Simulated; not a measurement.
# GeSbH2O2: results and run times by method

GeSbH2O2 has 6 atoms, and is taken here with a charge of +1 and with spin multiplicity 1. A run at the CCSD(T)/def2-SVP level (96 basis functions) took 18 s, on 1 thread of an Arm Neoverse V2.

Neighbour distances include: Ge–Sb 3.10 Å, Sb–O 2.01 to 2.14 Å, Ge–O 1.77 to 2.01 Å, Sb–H 1.72 Å. Single points, run with an electronic-structure code. Settings: core potential. Hardware for each run: 1 thread of an Arm Neoverse V2.

| Method | Basis | Energy (hartree) | Correlation energy (hartree) | HOMO–LUMO gap (eV) | Wall time | Notes |
| --- | --- | --- | --- | --- | --- | --- |
| PBE0 | def2-TZVPD (208 functions) | −2468.35897 | – | 5.25 | 15 s | also forces |
| MP2 | def2-TZVPP (188 functions) | −2466.43691 | −1.03034 | – | 9.0 s | 15 frozen orbitals |
| CCSD(T) | def2-SVP (96 functions) | −2465.65309 | −0.71921 | – | 18 s | 15 frozen orbitals |

No ratio to PBE0/def2-TZVPD is drawn for MP2/def2-TZVPP or CCSD(T)/def2-SVP, since the runs differ in settings.

Another geometry was used too. Neighbour distances include: Ge–Sb 3.11 Å, Sb–O 1.99 to 2.19 Å, Ge–O 1.72 to 2.07 Å, Sb–H 1.70 Å. Single point, computed with an electronic-structure code. Settings: def2-SVP (96 functions); no search from other starts; core potential. r²SCAN-D4 took 3.3 s on 1 thread of an Arm Neoverse V2. Result: energy −2468.32323 hartree.

The CCSD(T)/def2-SVP run was launched with `dft run input.yaml --threads 1 --pin off --max-ram 2610MiB --events-out events.jsonl --progress --plain --runs-dir runs`.

Each time is the wall time of a single run on a host shared with other jobs, which makes it rough. The times of the program are those of a development build of December 2026. Unless noted, its times include a search for a lower state from other starts. The results hold for the settings shown, and need not be converged.
